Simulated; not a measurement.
# GdTe at 2 levels of theory: results, times and hardware

The system is a crystal of composition GdTe. A run at the HSE06 level (2 atoms, 6×6×6 k mesh) finished in 63 s, on 2 threads of an Intel Xeon 6975P-C (Granite Rapids), building on an earlier run. Every run below took under five minutes.

Cell: 2 atoms, space group Pm-3m, edges of 3.827 Å, angles of 90°, 28.02 Å³ per atom. Single points with forces, stress and populations, computed with an electronic-structure code. Settings: plane waves to 420 eV with PAW. Each one ran with 2 threads of an Intel Xeon 6975P-C (Granite Rapids).
- PBE+U (8×8×8 mesh; U = 6 eV on Gd; no spin polarisation): 3.4 s; no gap, pressure 6.8 GPa
- HSE06 (6×6×6 mesh; spin-polarised; started from an earlier run; also fields on a grid): 63 s; no gap, pressure −1.2 GPa, net moment 7.89 μB

No ratio is drawn from the two times, since the runs differ in settings.

The HSE06 run was launched with `dft run input.yaml --threads 2 --pin off --max-ram 2662MiB --backend cpu --events-out ev --progress --plain --runs-dir out`.

Times are wall-clock times, each measured once on a shared host, where other jobs can slow it. The program was a development build of December 2026, and later builds may differ in speed. With spin, its times can include a search for a lower state. The results hold for the settings shown, and need not be converged.
